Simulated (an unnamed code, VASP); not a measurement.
# BaP2N4: results and run times by method

The system is a crystal of composition BaP2N4. A relaxation of cell and atoms at the r²SCAN+rVV10 level (7 atoms, 8×8×8 k mesh) finished in 74 s in the unnamed code, on 4 threads of an Arm Neoverse V2.

Starting cell: 7 atoms, space group R-3m, edges of 11.387 Å, angles of 15.4°, 12.94 Å³ per atom. Relaxation of cell and atoms, computed with the unnamed code. Settings: plane waves to 500 eV with PAW; an 8×8×8 k mesh; no spin polarisation. r²SCAN+rVV10 took 74 s on 4 threads of an Arm Neoverse V2. Result: relaxed volume 12.69 Å³/atom, gap 0.39 eV.

The cell is the same as at the start above. Single point with forces and stress, run with VASP 6.6.1. Settings: plane waves to 600 eV with PAW (Ba_sv, N, P); an 8×8×8 k mesh; no spin polarisation. PBEsol result: no gap, pressure 2.9 GPa, largest force 0.406 eV/Å.

The r²SCAN+rVV10 run was launched with `dft run input.yaml --threads 4 --pin off --max-ram 4608MiB --backend cpu --events-out ev --progress --plain --runs-dir out`.

Times are wall-clock times, each measured once on a host shared with other jobs, which makes it rough. The unnamed code was a development build of December 2026, and later builds may differ in speed. Gaps are read on the k mesh, which can miss the band edges. The results hold for the settings shown, and need not be converged.
